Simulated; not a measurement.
# C3H11GeNO at 3 levels of theory: results, times and hardware

C3H11GeNO (SMILES CC[O][GeH]([CH3])[NH2]) has 17 atoms, and is taken here as neutral and with spin multiplicity 1. A run at the CCSD(T)/def2-SVP level (157 basis functions) took 59 s, on 4 threads of an Arm Neoverse V1. Every run below took under five minutes.

Neighbour distances include: Ge–O 1.79 Å, Ge–N 1.84 Å, Ge–C 1.95 Å, C–O 1.42 Å. Single points, run with an electronic-structure code. Each run used 4 threads of an Arm Neoverse V1.
- MP2 (def2-TZVPP, 357 functions; 14 frozen orbitals): 11 s; energy −2326.07699 hartree, correlation energy −1.24369 hartree
- CCSD(T) (def2-SVP, 157 functions; 14 frozen orbitals): 59 s; energy −2325.38535 hartree, correlation energy −1.11096 hartree

No cost ratio is given, since the runs differ in settings.

Another geometry was used too. Neighbour distances include: Ge–O 1.76 Å, Ge–N 1.83 Å, Ge–C 1.98 Å, C–O 1.41 Å. Single point, run with an electronic-structure code. Settings: def2-SVP (157 functions); no search from other starts. r²SCAN-D4 took 2.4 s on 4 threads of an Arm Neoverse V1. Result: energy −2327.35095 hartree.

The CCSD(T)/def2-SVP run was launched with `dft run input.yaml --threads 4 --pin off --max-ram 7830MiB --events-out events.jsonl --progress --plain --runs-dir runs`.

Each time is the wall time of a single run on a host shared with other jobs, which makes it rough. The times of the program are those of a development build of December 2026. Unless noted, its times include a search for a lower state from other starts. The results hold for the settings shown, and need not be converged.
